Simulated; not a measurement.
# The cost of calculations on CH3MgO

CH3MgO has 6 atoms, and is taken here with a charge of +1 and with spin multiplicity 1. A run at the CCSD(T)/def2-TZVPP level (136 basis functions) needed 16 s, on 2 threads of an Arm Neoverse V2. Every run below took under a minute.

Neighbour distances include: Mg–O 2.07 Å, C–O 1.35 Å, Mg–H 1.66 Å, O–H 0.97 Å. Single points, run with an electronic-structure code. Settings: def2-TZVPP (136 functions). Each one ran with 2 threads of an Arm Neoverse V2.

| Method | Energy (hartree) | Correlation energy (hartree) | HOMO–LUMO gap (eV) | Wall time | Notes |
| --- | --- | --- | --- | --- | --- |
| PBE-D4 | −314.61009 | – | – | 1.2 s |  |
| r²SCAN-D4 | −314.77553 | – | – | 2.5 s |  |
| B3LYP-D4 | −314.89954 | – | – | 1.5 s |  |
| PBE0-D4 | −314.63105 | – | 4.82 | 1.4 s |  |
| ωB97M-V | −314.81861 | – | – | 5.0 s |  |
| CCSD(T) | −314.40193 | −0.61713 | – | 16 s | 3 frozen orbitals |

On like hardware and at like settings, r²SCAN-D4 took about 2.0 times as long as PBE-D4, ωB97M-V about 4.1 times and CCSD(T) about 13 times.

The CCSD(T) run was launched with `dft run in.yaml --threads 2 --pin off --events-out ev --progress --plain --max-ram 4352MiB`.

Each time is the wall time of a single run on a host shared with other jobs, which makes it rough. The times of the program are those of a development build of December 2026. Unless noted, its times include a search for a lower state from other starts. Results belong to these settings; their convergence is not shown here.
